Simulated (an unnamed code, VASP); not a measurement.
# What PBE and HSE06 cost for Be2Ge

The system is a crystal of composition Be2Ge. A run at the HSE06 level (3 atoms, 4×4×4 k mesh) needed 9.8 min in VASP, with 1 MPI rank on an Intel Xeon Platinum 8259CL (Cascade Lake).

Cell: 3 atoms, space group Fm-3m, edges of 3.788 Å, angles of 60°, 12.81 Å³ per atom. Single points, computed with VASP 6.6.1. Settings: plane waves to 520 eV with PAW (Be, Ge_d); no spin polarisation.
- PBE (6×6×6 mesh): 16 s with 1 MPI rank on an Intel Xeon Platinum 8259CL (Cascade Lake); no gap, pressure 0.8 GPa
- PBEsol (6×6×6 mesh): 22 s with 1 MPI rank on an Intel Xeon Platinum 8259CL (Cascade Lake); no gap, pressure −1.4 GPa
- r²SCAN (6×6×6 mesh): 81 s with 1 MPI rank on an Intel Xeon Platinum 8259CL (Cascade Lake); no gap, pressure 0.1 GPa
- HF (4×4×4 mesh): 7.6 min with 1 MPI rank on an AMD EPYC (Zen 5); no gap, pressure 7.2 GPa
- HSE06 (4×4×4 mesh; also fields on a grid): 9.8 min with 1 MPI rank on an Intel Xeon Platinum 8259CL (Cascade Lake); no gap, pressure 0.4 GPa

With matching settings and hardware, r²SCAN took about 3.7 times as long as PBEsol. No ratio to PBEsol is drawn for HSE06, since the runs differ in settings. The times of r²SCAN, HF and HSE06 include a first step with PBE, which took 14 s, 5.0 s and 7.6 s.

Starting cell: 3 atoms, space group Fm-3m, edges of 3.769 Å, angles of 60°, 12.62 Å³ per atom. Relaxation of cell and atoms, run with the unnamed code. Further output: fields on a grid. Settings: plane waves to 500 eV with PAW; an 8×8×8 k mesh; no spin polarisation. r²SCAN+rVV10 result: relaxed volume 12.75 Å³/atom, no gap.

Each step of the HSE06 run was launched with `mpirun -np 1 vasp_std > vasp.out`.

Each time is the wall time of a single run on a host shared with other jobs, which makes it rough. The unnamed code was a development build of December 2026. The 4×4×4 mesh is coarse, and a denser one would cost more. Results belong to these settings; their convergence is not shown here.
